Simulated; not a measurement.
# What HF and r²SCAN cost for GaGeSiH6

GaGeSiH6 has 9 atoms, and is taken here with a charge of +1 and with spin multiplicity 1. A run at the r²SCAN-D4/def2-SVP level (112 basis functions) took 2.0 s, on 1 thread of an Intel Xeon 6975P-C (Granite Rapids). Every run below took under ten seconds.

Neighbour distances include: Ga–Ge 2.64 Å, Ga–Si 2.61 Å, Ge–H 1.65 Å, Ga–H 1.57 to 1.76 Å. Single points, run with an electronic-structure code. Each one ran with 1 thread of an Intel Xeon 6975P-C (Granite Rapids).

| Method | Basis | Energy (hartree) | HOMO–LUMO gap (eV) | Wall time | Notes |
| --- | --- | --- | --- | --- | --- |
| r²SCAN-D4 | def2-SVP (112 functions) | −4293.95305 | 2.12 | 2.0 s | no search from other starts |
| HF | STO-3G (51 functions) | −4241.42231 | – | 0.42 s |  |

No cost ratio is given, since the runs differ in settings.

The r²SCAN-D4/def2-SVP run was launched with `dft run input.yaml --threads 1 --pin off --max-ram 2610MiB --events-out events.jsonl --progress --plain --runs-dir runs`.

Times are wall-clock times, each measured once on a shared host, where other jobs can slow it. The times of the program are those of a development build of December 2026. Unless noted, its times include a search for a lower state from other starts. Results belong to these settings; their convergence is not shown here.
